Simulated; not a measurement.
# How long does HSE06 take for Ba4B2N4O?

The system is a periodic cell of composition Ba4B2N4O. A run at the HSE06 level (22 atoms, 2×2×2 k mesh) took 3.4 min, on 6 threads of an Intel Xeon Platinum 8488C (Sapphire Rapids). Every run below took under five minutes.

Cell: 22 atoms, space group Cmce, edges of 8.706, 8.706 and 7.323 Å, angles of 90°, 90° and 49.5°, 19.20 Å³ per atom. Single points with forces, stress, DOS, Bader charges, populations and fields on a grid, run with an electronic-structure code. Settings: no spin polarisation. Hardware for each run: 6 threads of an Intel Xeon Platinum 8488C (Sapphire Rapids).

| Method | Basis | k mesh | Gap (eV) | Pressure (GPa) | Largest force (eV/Å) | Wall time | Notes |
| --- | --- | --- | --- | --- | --- | --- | --- |
| r²SCAN | PAW (an earlier set), 500 eV | 4×4×4 | 3.25 | 0.0 | 0.004 | 72 s | also bands on a path |
| HSE06 | PAW (an earlier set), 420 eV | 2×2×2 | 4.03 | −0.6 | 0.139 | 3.4 min | also bands on a path |
| PBE0 | PAW (an earlier set), 420 eV | 2×2×2 | 4.75 | −0.6 | 0.155 | 81 s |  |

No ratio to r²SCAN is drawn for HSE06 or PBE0, since the runs differ in settings.

Starting cell: 22 atoms, space group Cmce, edges of 8.679, 8.679 and 7.319 Å, angles of 90°, 90° and 49.7°, 19.11 Å³ per atom. Relaxation of cell and atoms, run with an electronic-structure code. Settings: plane waves to 500 eV with PAW (an earlier set); a 4×4×4 k mesh; no spin polarisation. r²SCAN took 2.0 min on 6 threads of an Intel Xeon Platinum 8488C (Sapphire Rapids). Result: relaxed volume 19.20 Å³/atom, gap 3.25 eV.

The HSE06 run was launched with `dft run input.yaml --threads 6 --pin off --max-ram 14336MiB --backend cpu --events-out ev --progress --plain --runs-dir out`.

Each time is the wall time of a single run on a host shared with other jobs, which makes it rough. The times of the program are those of a development build of December 2026. Gaps are read on the k mesh, which can miss the band edges. Results belong to these settings; their convergence is not shown here.
